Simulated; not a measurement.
# How long does CCSD(T) take for C5H4F4?

C5H4F4 (SMILES FC1=CCC1C(F)(F)F) has 13 atoms, and is taken here as neutral and with spin multiplicity 1. A run at the CCSD(T)/def2-SVP level (146 basis functions) took 41 s, on 4 threads of an Arm Neoverse V2. Every run below took under a minute.

Neighbour distances: C–F 1.33 to 1.35 Å, C–C 1.35 to 1.57 Å, C–H 1.10 to 1.11 Å. Single points, run with an electronic-structure code. Each run used 4 threads of an Arm Neoverse V2.

| Method | Basis | Energy (hartree) | Correlation energy (hartree) | Wall time | Notes |
| --- | --- | --- | --- | --- | --- |
| MP2 | def2-TZVPP (335 functions) | −591.40798 | −1.78668 | 7.8 s | 9 frozen orbitals |
| CCSD(T) | def2-SVP (146 functions) | −590.38326 | −1.47393 | 41 s | 9 frozen orbitals |

No cost ratio is given, since the runs differ in settings.

Another geometry was used too. Neighbour distances: C–F 1.33 to 1.34 Å, C–C 1.33 to 1.56 Å, C–H 1.07 to 1.09 Å. Single point, computed with an electronic-structure code. Settings: def2-SVP (146 functions); no search from other starts. r²SCAN-D4 took 1.8 s on 4 threads of an Arm Neoverse V2. Result: energy −591.54103 hartree.

The CCSD(T)/def2-SVP run was launched with `dft run input.yaml --threads 4 --pin off --max-ram 7830MiB --events-out events.jsonl --progress --plain --runs-dir runs`.

Each time is the wall time of a single run on a host shared with other jobs, which makes it rough. The program was a development build of December 2026, and later builds may differ in speed. Unless noted, its times include a search for a lower state from other starts. Results belong to these settings; their convergence is not shown here.
